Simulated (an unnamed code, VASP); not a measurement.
# Timings for Ni2Ge8Si4H: r²SCAN

The system is an interface cell of composition Ni2Ge8Si4H. A relaxation of the atoms at the r²SCAN+rVV10 level (15 atoms, 12×12×1 k mesh) needed 36 s in the unnamed code, on one NVIDIA H100 GPU and 2 threads of an AMD EPYC 7R13 (Zen 3).

Starting cell: 15 atoms, edges of 3.998, 3.998 and 29.743 Å, angles of 90°, 90° and 120°. Relaxation of the atoms, computed with the unnamed code. Settings: plane waves to 500 eV with PAW (an earlier set); a 12×12×1 k mesh; no spin polarisation. r²SCAN+rVV10 took 36 s on one NVIDIA H100 GPU and 2 threads of an AMD EPYC 7R13 (Zen 3). Result: no gap.

Another structure of this composition, at the start: 15 atoms, edges of 4.013, 4.013 and 30.844 Å, angles of 90°, 90° and 120°. Relaxation of the atoms, computed with VASP 6.6.1. Settings: plane waves to 520 eV with PAW (Ge_d, H, Ni, Si); a 12×12×1 k mesh; no spin polarisation; PBEsol. Result: no gap.

Times are wall-clock times, each measured once on a host shared with other jobs, which makes it rough. Other jobs may have used the GPU too. The times of the unnamed code are those of a development build of December 2026. The results hold for the settings shown, and need not be converged.
